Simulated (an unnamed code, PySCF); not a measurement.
Timings for CH5FSSi: r²SCAN and more

CH5FSSi (SMILES C=S.F[SiH3]) has 9 atoms, and is taken here as neutral and with spin multiplicity 1.

Neighbour distances: Si–F 1.61 Å, C–S 1.61 Å, Si–H 1.45 Å, C–H 1.08 Å. No bond of normal length joins CH2S and SiH3F, which come within 2.48 Å. Single points, run with the unnamed code. Each run used 1 thread of an Arm Neoverse V2.

Method     Basis                    Energy (hartree)  Wall time  Notes
r²SCAN-D4  def2-SVP (89 functions)  −828.18811        2.4 s      no search from other starts
HF         STO-3G (33 functions)    −817.05613        0.20 s

No cost ratio is given, since the runs differ in settings.

Another geometry was used too. Neighbour distances: Si–F 1.65 Å, C–S 1.61 Å, Si–H 1.48 to 1.49 Å, C–H 1.10 Å. No bond of normal length joins SiH3F and CH2S, which come within 2.34 Å. TDDFT calculation with polarisability, run with PySCF 2.14.0 (with in-house routines). Settings: def2-SVPD (134 functions); density fitting; CAM-B3LYP (6 singlets and 2 triplets). Result: lowest singlet excitation 2.30 eV, HOMO–LUMO gap 6.71 eV.

The r²SCAN-D4/def2-SVP run was launched with:
    dft run input.yaml --threads 1 --pin off --max-ram 2610MiB --events-out events.jsonl --progress --plain --runs-dir runs

Times are wall-clock times, each measured once on a host shared with other jobs, which makes it rough. The unnamed code was a development build of December 2026, and later builds may differ in speed. Unless noted, its times include a search for a lower state from other starts. The results hold for the settings shown, and need not be converged.
